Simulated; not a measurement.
# The cost of calculations on CH3MgOSi

CH3MgOSi has 7 atoms, and is taken here with a charge of +1 and with spin multiplicity 1. A run at the CCSD(T)/def2-TZVPP level (178 basis functions) finished in 62 s, on 2 threads of an Arm Neoverse V1. Every run below took under five minutes.

Neighbour distances include: Mg–Si 2.41 Å, Si–O 1.79 Å, Si–C 1.69 Å, Mg–O 1.96 Å. Single points, run with an electronic-structure code. Settings: def2-TZVPP (178 functions). Each one ran with 2 threads of an Arm Neoverse V1.
- PBE-D4: 2.8 s; energy −604.09462 hartree
- r²SCAN-D4: 6.0 s; energy −604.37944 hartree
- B3LYP-D4: 3.0 s; energy −604.53973 hartree
- PBE0-D4: 3.1 s; energy −604.13679 hartree, HOMO–LUMO gap 2.17 eV
- ωB97M-V: 11 s; energy −604.41918 hartree
- CCSD(T) (8 frozen orbitals): 62 s; energy −603.57045 hartree, correlation energy −0.75510 hartree

On like hardware and at like settings, r²SCAN-D4 took about 2.1 times as long as PBE-D4, ωB97M-V about 3.7 times and CCSD(T) about 22 times.

The CCSD(T) run was launched with `dft run in.yaml --threads 2 --pin off --events-out ev --progress --plain --max-ram 4352MiB`.

Times are wall-clock times, each measured once on a shared host, where other jobs can slow it. The times of the program are those of a development build of December 2026. Unless noted, its times include a search for a lower state from other starts. The results hold for the settings shown, and need not be converged.
